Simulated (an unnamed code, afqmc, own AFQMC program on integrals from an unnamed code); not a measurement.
# LiGa at 15 levels of theory: results, times and hardware

LiGa has 2 atoms, and is taken here with a charge of −1 and with spin multiplicity 2. A run at the full CI/aug-cc-pVDZ level (59 basis functions) needed 5.9 min in the unnamed code, on 1 thread of an Arm Neoverse V2.

Neighbour distances: Li–Ga 2.81 Å. The geometry need not be a minimum. Single points, computed with the unnamed code.

| Method | Basis | Energy (hartree) | Correlation energy (hartree) | Wall time | Hardware | Notes |
| --- | --- | --- | --- | --- | --- | --- |
| LDA | aug-cc-pVDZ (59 functions) | −1929.15022 | – | 10 s | 1 thread, Arm Neoverse V2 | unrestricted |
| PBE | aug-cc-pVDZ (59 functions) | −1932.00773 | – | 24 s | 1 thread, Arm Neoverse V2 | unrestricted |
| r²SCAN | aug-cc-pVDZ (59 functions) | −1932.29934 | – | 87 s | 1 thread, Arm Neoverse V2 | unrestricted |
| HF | aug-cc-pVDZ (59 functions) | −1930.65695 | – | 9.0 s | 1 thread, Arm Neoverse V2 | unrestricted |
| B3LYP | aug-cc-pVDZ (59 functions) | −1932.38035 | – | 37 s | 1 thread, Arm Neoverse V2 | unrestricted |
| PBE0 | aug-cc-pVDZ (59 functions) | −1932.04835 | – | 34 s | 1 thread, Arm Neoverse V2 | unrestricted |
| ωB97M-V | aug-cc-pVDZ (59 functions) | −1932.19881 | – | 78 s | 1 thread, Arm Neoverse V2 | unrestricted |
| B2PLYP | aug-cc-pVDZ (59 functions) | −1931.88336 | – | 66 s | 1 thread, Arm Neoverse V2 | 15 frozen orbitals; unrestricted |
| MP2 | def2-SVP (41 functions) | −1930.45327 | −0.05901 | 2.4 s | 1 thread, Arm Neoverse V2 | 15 frozen orbitals; restricted open-shell; also forces |
| RPA@PBE | aug-cc-pVDZ (59 functions) | −1930.76665 | −0.14017 | 26 s | 1 thread, Arm Neoverse V2 | 15 frozen orbitals; unrestricted |
| SC-NEVPT2(3,3) | aug-cc-pVDZ (59 functions) | −1930.70481 | – | 19 s | 1 thread, Arm Neoverse V2 | frozen core; restricted open-shell |
| CCSD(T) | aug-cc-pVDZ (59 functions) | −1930.72392 | −0.06697 | 42 s | 1 thread, Arm Neoverse V2 | 15 frozen orbitals; unrestricted |
| CCSD(T) | def2-QZVPPD (130 functions) | −1930.80241 | −0.07470 | 23 s | 1 × NVIDIA H100 + 1 thread, AMD EPYC 7R13 (Zen 3) | 15 frozen orbitals; unrestricted |
| CCSDT(Q) | aug-cc-pVDZ (59 functions) | −1930.72711 | −0.09879 | 83 s | 1 thread, Arm Neoverse V2 | 15 frozen orbitals; restricted open-shell |
| full CI | aug-cc-pVDZ (59 functions) | −1930.72720 | – | 5.9 min | 1 thread, Arm Neoverse V2 | 15 frozen orbitals; restricted open-shell |

No ratio to PBE/aug-cc-pVDZ is drawn for the higher levels, because of different hardware or settings or searches for a lower state. Some correlated runs don't start from the lowest Hartree–Fock determinant. The highest filled level lies above zero in at least one run, where the extra charge is then held only by the finite basis. ⟨S²⟩ of the unrestricted determinant reaches 1.66, against 0.75 for a pure spin state. The T1 diagnostic reaches 0.083, so coupled cluster is less dependable here than usual.

The geometry is the same as above. Single point, run with afqmc (an in-house AFQMC program). Settings: aug-cc-pVDZ (59 functions); unrestricted; 5 correlated electrons; integrals made beforehand. AFQMC/HF (phaseless, with the HF trial state; statistical error 0.76 millihartree) result: energy −1930.72434 hartree.

The full CI/aug-cc-pVDZ run was launched with `dft run in.yaml --threads 1 --pin off --events-out ev --progress --plain --max-ram 2393MiB`.

Times are wall-clock times, each measured once on a host shared with other jobs, which makes it rough. Other jobs may have used the GPU too. The times of the unnamed code are those of a development build of December 2026. Unless noted, its times include a search for a lower state from other starts. Results belong to these settings; their convergence is not shown here.
